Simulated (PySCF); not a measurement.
# How long does WP04 take for C8H12O?

C8H12O (SMILES COC1=CC2CCC1C2) has 21 atoms, and is taken here as neutral and with spin multiplicity 1. An NMR calculation at the WP04/6-31G* level (150 basis functions) took 34 s in PySCF, on 1 thread of an Arm Neoverse V1. Every run below took under a minute.

Neighbour distances: C–O 1.35 to 1.41 Å, C–C 1.33 to 1.55 Å, C–H 1.07 to 1.09 Å. NMR calculations, run with PySCF 2.14.0 (with in-house routines). Settings: density fitting. Hardware for each run: 1 thread of an Arm Neoverse V1.
- PBE (cc-pVDZ, 186 functions): 50 s; mean C shielding 129.7 ppm, mean H shielding 29.14 ppm, HOMO–LUMO gap 5.12 eV
- WP04 (6-31G*, 150 functions; also field gradients and fields on a grid): 34 s; mean C shielding 123.2 ppm, mean H shielding 30.24 ppm, HOMO–LUMO gap 6.33 eV

No ratio is drawn from the two times, since the runs differ in settings.

Times are wall-clock times, each measured once on a host shared with other jobs, which makes it rough. Results belong to these settings; their convergence is not shown here.
